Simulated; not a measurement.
# What PBE and PBE0 cost for C25H30S3Si2

C25H30S3Si2 (SMILES Cc1cc(-c2sc(-c3sc(C#C[Si](C)(C)C)cc3C)cc2C)sc1C#C[Si](C)(C)C) has 60 atoms, and is taken here as neutral and with spin multiplicity 3, which need not be its ground state. A run at the PBE0-D4/def2-SVP level (590 basis functions) took 17 s, on one NVIDIA H100 GPU and 2 threads of an AMD EPYC 7R13 (Zen 3). Every run below took under a minute.

Neighbour distances: C–S 1.74 to 1.75 Å, Si–C 1.84 to 1.88 Å, C–C 1.23 to 1.50 Å, C–H 1.09 to 1.10 Å. Single points, run with an electronic-structure code. Settings: def2-SVP (590 functions); unrestricted; no search from other starts; density fitting. Hardware for each run: one NVIDIA H100 GPU and 2 threads of an AMD EPYC 7R13 (Zen 3).
- PBE-D4 (started from an earlier run): 8.0 s; energy −2740.95968 hartree
- PBE0-D4: 17 s; energy −2741.21668 hartree

No ratio is drawn from the two times, since the runs differ in settings.

The PBE0-D4 run was launched with `dft run in.yaml --threads 2 --pin off --events-out ev --progress --plain --max-ram 32768MiB --backend cuda --devices 0, --max-vram 18GiB`.

Each time is the wall time of a single run on a host shared with other jobs, which makes it rough. Other jobs may have used the GPU too. The program was a development build of December 2026, and later builds may differ in speed. Results belong to these settings; their convergence is not shown here.
